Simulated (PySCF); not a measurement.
# The cost of calculations on C7H8F2

C7H8F2 (SMILES CC1C=CC(C(F)F)=C1) has 17 atoms, and is taken here as neutral and with spin multiplicity 1. A TDDFT calculation at the B3LYP/def2-SVPD level (250 basis functions) needed 49 s in PySCF, on 1 thread of an Arm Neoverse V1. Every run below took under a minute.

Neighbour distances: C–F 1.36 Å, C–C 1.34 to 1.53 Å, C–H 1.07 to 1.10 Å. TDDFT calculations with polarisability, computed with PySCF 2.14.0 (with in-house routines). Settings: density fitting. Each run used 1 thread of an Arm Neoverse V1.
- revPBE (pcSseg-0, 97 functions; 6 singlets and 2 triplets; continuum solvent, acetone): 14 s; lowest singlet excitation 5.07 eV, HOMO–LUMO gap 3.99 eV
- B3LYP (def2-SVPD, 250 functions; 1 singlet and 2 triplets; continuum solvent, methanol): 49 s; lowest singlet excitation 4.88 eV, HOMO–LUMO gap 5.33 eV
- PBE0 (def2-SVPD, 250 functions; 6 singlets and 2 triplets): 56 s; lowest singlet excitation 5.00 eV, HOMO–LUMO gap 5.72 eV

No ratio to revPBE/pcSseg-0 is drawn for B3LYP/def2-SVPD or PBE0/def2-SVPD, since the runs differ in settings.

Times are wall-clock times, each measured once on a shared host, where other jobs can slow it. Results belong to these settings; their convergence is not shown here.
